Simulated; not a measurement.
# How long does PBE0 take for Sn6S6?

Sn6S6 has 12 atoms, and is taken here as neutral and with spin multiplicity 1. A run at the PBE0-D4/def2-SVP level (264 basis functions) needed 26 s, on 4 threads of an Arm Neoverse V2, building on an earlier run. Every run below took under a minute.

Neighbour distances: Sn–Sn 3.01 to 3.03 Å, Sn–S 2.53 to 2.98 Å, S–S 2.14 Å. Single points, computed with an electronic-structure code. Settings: def2-SVP (264 functions); no search from other starts; core potential; started from an earlier run. Hardware for each run: 4 threads of an Arm Neoverse V2.

| Method | Energy (hartree) | HOMO–LUMO gap (eV) | Dipole (D) | Wall time | Notes |
| --- | --- | --- | --- | --- | --- |
| PBE-D4 | −3673.77287 | 1.51 | 2.82 | 13 s | also forces |
| r²SCAN-D4 | −3675.07144 | 1.72 | – | 31 s |  |
| PBE0-D4 | −3673.97788 | 2.77 | – | 26 s |  |

No ratio to PBE-D4 is drawn for r²SCAN-D4 or PBE0-D4, since the runs differ in settings.

The PBE0-D4 run was launched with `dft run in.yaml --threads 4 --pin off --events-out ev --progress --plain --max-ram 6963MiB`.

Times are wall-clock times, each measured once on a shared host, where other jobs can slow it. The times of the program are those of a development build of December 2026. The results hold for the settings shown, and need not be converged.
